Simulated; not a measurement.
# AlP2H: results and run times by method

AlP2H has 4 atoms, and is taken here as neutral and with spin multiplicity 1. A run at the CCSDT(Q)/cc-pVDZ level (59 basis functions) took 24 s, on 1 thread of an Arm Neoverse V2. Every run below took under five minutes.

Neighbour distances: P–P 2.08 Å, Al–P 2.38 Å, P–H 1.42 Å. Single points, run with an electronic-structure code. Settings: cc-pVDZ (59 functions). Hardware for each run: 1 thread of an Arm Neoverse V2.

| Method | Energy (hartree) | Correlation energy (hartree) | Dipole (D) | Wall time | Notes |
| --- | --- | --- | --- | --- | --- |
| PBE | −925.21824 | – | – | 19 s | unrestricted |
| r²SCAN | −925.58379 | – | 2.42 | 50 s | unrestricted; also forces |
| HF | −923.92734 | – | – | 6.0 s | unrestricted |
| B3LYP | −925.72272 | – | – | 16 s | unrestricted |
| r²SCAN0 | −925.57072 | – | – | 43 s | unrestricted |
| r²SCANh | −925.57826 | – | – | 50 s | unrestricted |
| B2PLYP | −925.28027 | – | – | 13 s | 15 frozen orbitals; unrestricted |
| MP2 | −926.02419 | −0.24372 | – | 11 s | 15 frozen orbitals; unrestricted; scalar-relativistic; also forces |
| RPA@PBE | −924.37373 | −0.48256 | – | 22 s | 15 frozen orbitals; unrestricted |
| CCSD(T) | −924.23300 | −0.30566 | – | 81 s | 15 frozen orbitals; unrestricted; also forces |
| CCSDT(Q) | −924.23462 | −0.32607 | – | 24 s | 15 frozen orbitals |

No ratio to PBE is drawn for the higher levels, because of different settings or searches for a lower state. ⟨S²⟩ of the unrestricted determinant reaches 0.96, against 0.00 for a pure spin state. The T1 diagnostic reaches 0.060, so coupled cluster is less dependable here than usual.

The CCSDT(Q) run was launched with `dft run in.yaml --threads 1 --pin off --events-out ev --progress --plain --max-ram 2393MiB`.

Times are wall-clock times, each measured once on a shared host, where other jobs can slow it. The program was a development build of December 2026, and later builds may differ in speed. Unless noted, its times include a search for a lower state from other starts. Results belong to these settings; their convergence is not shown here.
